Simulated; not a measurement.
# NiF4 at 2 levels of theory: results, times and hardware

The system is a crystal of composition NiF4. A run at the r²SCAN level (5 atoms, 6×6×10 k mesh) finished in 6.4 min, on 1 thread of an Arm Neoverse V1.

Cell: 5 atoms, space group Cmmm, edges of 5.128, 5.128 and 2.920 Å, angles of 90°, 90° and 88.2°, 15.35 Å³ per atom. Single points with forces, stress and populations, run with an electronic-structure code. Settings: a 6×6×10 k mesh; spin-polarised. Each one ran with 1 thread of an Arm Neoverse V1.

| Method | Basis | Gap (eV) | Pressure (GPa) | Largest force (eV/Å) | Net moment (μB) | Wall time | Notes |
| --- | --- | --- | --- | --- | --- | --- | --- |
| PBE | PAW, 420 eV | none | 0.0 | 0.001 | 1.14 | 2.1 min | also bands on a path, DOS, Bader charges and fields on a grid |
| r²SCAN | PAW, 500 eV | none | −4.6 | 0.553 | 0.98 | 6.4 min |  |

No ratio is drawn from the two times, since the runs differ in settings.

The r²SCAN run was launched with `dft run input.yaml --threads 1 --pin off --max-ram 2560MiB --backend cpu --events-out ev --progress --plain --runs-dir out`.

Each time is the wall time of a single run on a shared host, where other jobs can slow it. The program was a development build of December 2026, and later builds may differ in speed. With spin, its times can include a search for a lower state. Some runs may not have reached the lowest state. Results belong to these settings; their convergence is not shown here.
